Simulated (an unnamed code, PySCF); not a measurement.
# CH5Al: results and run times by method

CH5Al has 7 atoms, and is taken here with a charge of +1 and with spin multiplicity 2. A run at the CCSDT(Q)/cc-pVTZ level (134 basis functions) needed 1.9 min in the unnamed code, on one NVIDIA H100 GPU and 2 threads of an AMD EPYC 7R13 (Zen 3).

Neighbour distances: Al–C 2.24 Å, Al–H 1.60 to 1.65 Å, C–H 1.08 to 1.09 Å. Single points, computed with the unnamed code.

| Method | Basis | Energy (hartree) | Correlation energy (hartree) | Wall time | Hardware | Notes |
| --- | --- | --- | --- | --- | --- | --- |
| LDA | cc-pVTZ (134 functions) | −281.67908 | – | 8.0 s | 1 × NVIDIA H100 + 2 threads, AMD EPYC 7R13 (Zen 3) | unrestricted |
| PBE | cc-pVTZ (134 functions) | −282.95517 | – | 4.6 s | 1 × NVIDIA H100 + 2 threads, AMD EPYC 7R13 (Zen 3) | unrestricted |
| r²SCAN | cc-pVTZ (134 functions) | −283.10306 | – | 7.5 s | 1 × NVIDIA H100 + 2 threads, AMD EPYC 7R13 (Zen 3) | unrestricted; also forces |
| HF | cc-pVTZ (134 functions) | −282.34354 | – | 2.6 s | 1 thread, AMD EPYC 7R13 (Zen 3) | unrestricted |
| B3LYP | cc-pVTZ (134 functions) | −283.18671 | – | 9.5 s | 1 × NVIDIA H100 + 2 threads, AMD EPYC 7R13 (Zen 3) | unrestricted |
| PBE0 | cc-pVTZ (134 functions) | −282.98656 | – | 7.0 s | 1 × NVIDIA H100 + 2 threads, AMD EPYC 7R13 (Zen 3) | unrestricted; also forces |
| ωB97M-V | cc-pVTZ (134 functions) | −283.09914 | – | 13 s | 1 × NVIDIA H100 + 2 threads, AMD EPYC 7R13 (Zen 3) | unrestricted; also forces |
| B2PLYP | cc-pVTZ (134 functions) | −282.99422 | – | 11 s | 1 × NVIDIA H100 + 2 threads, AMD EPYC 7R13 (Zen 3) | 6 frozen orbitals; unrestricted |
| MP2 | cc-pVDZ (57 functions) | −282.50855 | −0.19643 | 0.94 s | 1 thread, AMD EPYC 7B13 (Zen 3) | 6 frozen orbitals; restricted open-shell |
| RPA@PBE | cc-pVTZ (134 functions) | −282.79713 | −0.48178 | 14 s | 1 × NVIDIA H100 + 2 threads, AMD EPYC 7R13 (Zen 3) | 6 frozen orbitals; unrestricted |
| MRCISD+Q(9,9) | cc-pVDZ (57 functions) | −282.55463 | – | 20 s | 1 thread, AMD EPYC 7B13 (Zen 3) | frozen core; restricted open-shell |
| CCSD(T) | cc-pVTZ (134 functions) | −282.62435 | −0.28080 | 17 s | 1 × NVIDIA H100 + 2 threads, AMD EPYC 7R13 (Zen 3) | 6 frozen orbitals; unrestricted; also forces |
| CCSDT(Q) | cc-pVTZ (134 functions) | −282.62583 | −0.28228 | 1.9 min | 1 × NVIDIA H100 + 2 threads, AMD EPYC 7R13 (Zen 3) | 6 frozen orbitals; unrestricted |

No ratio to PBE/cc-pVTZ is drawn for the higher levels, because of different hardware or settings or searches for a lower state. CCSDT(Q)/cc-pVTZ lies 1.48 millihartree below CCSD(T)/cc-pVTZ.

Another geometry was used too. Neighbour distances: Al–C 1.98 Å, Al–H 1.55 Å, C–H 1.10 Å. Single points, run with the unnamed code. Settings: STO-3G (19 functions); unrestricted. Hardware for each run: 1 thread of an Arm Neoverse V2.

| Method | Energy (hartree) | Wall time | Notes |
| --- | --- | --- | --- |
| PBE | −279.60205 | 5.4 s |  |
| full CI | −279.14498 | 23 s | 6 frozen orbitals |

No ratio is drawn from the two times, because of searches for a lower state.

Another geometry was used too. Neighbour distances: Al–C 1.95 Å, Al–H 1.59 Å, C–H 1.09 to 1.10 Å. Single points, computed with PySCF 2.14.0. Settings: STO-6G (19 functions); unrestricted. Each run used 1 thread of an Intel Xeon Platinum 8375C (Ice Lake).

| Method | Energy (hartree) | Correlation energy (hartree) | Notes |
| --- | --- | --- | --- |
| PBE0 | −282.00218 | – |  |
| B2PLYP | −281.96634 | – | 6 frozen orbitals |
| MP2 | −281.45913 | −0.07927 | 6 frozen orbitals |
| CISD | −281.48956 | −0.10970 | 6 frozen orbitals |
| CCSD(T) | −281.49793 | −0.11807 | 6 frozen orbitals |
| CCSDT | −281.49852 | −0.11866 | 6 frozen orbitals |

CCSDT lies 0.59 millihartree below CCSD(T).

The CCSDT(Q)/cc-pVTZ run was launched with `dft run in.yaml --threads 2 --pin off --events-out ev --progress --plain --max-ram 24576MiB --backend cuda --devices 0, --max-vram 18GiB`.

Each time is the wall time of a single run on a shared host, where other jobs can slow it. Other jobs may have used the GPU too. The times of the unnamed code are those of a development build of December 2026. Unless noted, its times include a search for a lower state from other starts. The results hold for the settings shown, and need not be converged.
